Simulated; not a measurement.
# CuCl4: results and run times by method

CuCl4 has 5 atoms, and is taken here with a charge of −1 and with spin multiplicity 1. A run at the RPA@PBE/def2-TZVPD level (232 basis functions) took 4.7 s, on 4 threads of an Intel Xeon Platinum 8488C (Sapphire Rapids), building on an earlier run. Every run below took under a minute.

Neighbour distances: Cu–Cl 2.21 Å. Single points, computed with an electronic-structure code. Settings: no search from other starts. Each one ran with 4 threads of an Intel Xeon Platinum 8488C (Sapphire Rapids).

| Method | Basis | Energy (hartree) | Correlation energy (hartree) | HOMO–LUMO gap (eV) | Wall time | Notes |
| --- | --- | --- | --- | --- | --- | --- |
| BLYP-D4 | def2-TZVPD (232 functions) | −3481.70956 | – | 0.49 | 2.0 s | started from an earlier run |
| PBE-D4 | def2-TZVPD (232 functions) | −3480.62198 | – | 0.50 | 1.8 s | started from an earlier run |
| r²SCAN-D4 | def2-TZVPD (232 functions) | −3481.47807 | – | 0.64 | 4.6 s | started from an earlier run; also forces |
| HF | 6-31G (79 functions) | −3476.66819 | – | 8.75 | 0.50 s |  |
| B3LYP-D4 | def2-TZVPD (232 functions) | −3481.70867 | – | 1.98 | 3.9 s | started from an earlier run |
| PBE0-D4 | def2-TZVPD (232 functions) | −3480.73772 | – | 2.39 | 4.0 s | started from an earlier run |
| r²SCANh-D4 | def2-TZVPD (232 functions) | −3481.44026 | – | 1.37 | 6.0 s | started from an earlier run |
| B2PLYP | def2-TZVPD (232 functions) | −3480.76681 | – | – | 5.5 s | 29 frozen orbitals; started from an earlier run |
| MP2 | def2-TZVPD (232 functions) | −3478.35279 | −1.25783 | – | 14 s | 29 frozen orbitals; started from an earlier run |
| RPA@PBE | def2-TZVPD (232 functions) | −3478.86308 | −1.86842 | – | 4.7 s | 29 frozen orbitals; started from an earlier run |

No ratio to PBE-D4/def2-TZVPD is drawn for the higher levels, because of different settings or a start from an earlier run.

The RPA@PBE/def2-TZVPD run was launched with `dft run in.yaml --threads 4 --pin off --events-out ev --progress --plain --max-ram 3916MiB`.

Times are wall-clock times, each measured once on a shared host, where other jobs can slow it. The times of the program are those of a development build of December 2026. The results hold for the settings shown, and need not be converged.
